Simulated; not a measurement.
# Timings for ScTi3N3: PBE and r²SCAN

The system is a crystal of composition ScTi3N3. A run at the r²SCAN level (7 atoms, 8×8×8 k mesh) finished in 16 s, on 1 thread of an Arm Neoverse V1. Every run below took under a minute.

Cell: 7 atoms, space group Pm-3m, edges of 4.304 Å, angles of 90°, 11.39 Å³ per atom. Single points with forces and stress, computed with an electronic-structure code. Settings: no spin polarisation. Each one ran with 1 thread of an Arm Neoverse V1.
- PBE (plane waves to 420 eV with PAW; 6×6×6 mesh): 4.3 s; no gap, pressure 0.2 GPa
- r²SCAN (plane waves to 500 eV with PAW; 8×8×8 mesh): 16 s; no gap, pressure −2.1 GPa

No cost ratio is given, since the runs differ in settings.

The r²SCAN run was launched with `dft run input.yaml --threads 1 --pin off --max-ram 2560MiB --backend cpu --events-out ev --progress --plain --runs-dir out`.

Times are wall-clock times, each measured once on a host shared with other jobs, which makes it rough. The program was a development build of December 2026, and later builds may differ in speed. The results hold for the settings shown, and need not be converged.
